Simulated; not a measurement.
# The cost of calculations on Si4PH12

The system is Si4PH12 in a periodic box with a charge of +1 per cell. A run at the HSE06 level (17 atoms, 1×1×1 k mesh) needed 19 s, on 8 threads of an Arm Neoverse V1. Every run below took under a minute.

Cell: 17 atoms, edges of 15.000 Å, angles of 90°. Single points with forces, run with an electronic-structure code. Settings: a 1×1×1 k mesh; no spin polarisation. Each one ran with 8 threads of an Arm Neoverse V1.

| Method | Basis | Gap (eV) | Largest force (eV/Å) | Wall time |
| --- | --- | --- | --- | --- |
| LDA | PAW, 420 eV | 5.75 | 0.374 | 4.5 s |
| PBE | PAW, 420 eV | 5.99 | 0.554 | 5.7 s |
| r²SCAN | PAW, 500 eV | 6.62 | 0.652 | 39 s |
| HSE06 | PAW, 420 eV | 7.27 | 0.652 | 19 s |

With matching settings and hardware, HSE06 took about 3.4 times as long as PBE. No ratio to PBE is drawn for r²SCAN, since the runs differ in settings. The gap is 1.28 eV wider with HSE06 than with PBE.

The HSE06 run was launched with `dft run input.yaml --threads 8 --pin off --max-ram 32768MiB --backend cpu --events-out ev --progress --plain --runs-dir out`.

Each time is the wall time of a single run on a shared host, where other jobs can slow it. The times of the program are those of a development build of December 2026. Gaps lie between the cell's highest filled and lowest empty level on the k mesh. The results hold for the settings shown, and need not be converged.
